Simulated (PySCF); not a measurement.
# The cost of calculations on C3H7BF3N

C3H7BF3N (SMILES [BH3-][NH2+]CC(F)=C(F)F) has 15 atoms, and is taken here as neutral and with spin multiplicity 1. An NMR calculation at the PBE0/pcSseg-1 level (171 basis functions) took 27 s in PySCF, on 1 thread of an Intel Xeon at 2.6 GHz. Every run below took under a minute.

Neighbour distances include: C–F 1.32 to 1.35 Å, C–N 1.46 Å, B–N 1.65 Å, C–C 1.33 to 1.50 Å. NMR calculations, run with PySCF 2.14.0 (with in-house routines). Settings: pcSseg-1 (171 functions); density fitting. Hardware for each run: 1 thread of an Intel Xeon at 2.6 GHz.

| Method | Mean C shielding (ppm) | Mean H shielding (ppm) | HOMO–LUMO gap (eV) | Wall time | Notes |
| --- | --- | --- | --- | --- | --- |
| OPBE | 75.8 | 28.75 | 5.36 | 37 s |  |
| PBE0 | 70.1 | 28.84 | 7.64 | 27 s | also field gradients |
| ωB97X-D | 69.7 | 29.01 | 11.38 | 31 s |  |

With matching settings and hardware, ωB97X-D took about 0.85 times as long as OPBE. A ratio under one can come from fewer iterations or a quieter host. No ratio to OPBE is drawn for PBE0, since the runs differ in settings.

Each time is the wall time of a single run on a shared host, where other jobs can slow it. The results hold for the settings shown, and need not be converged.
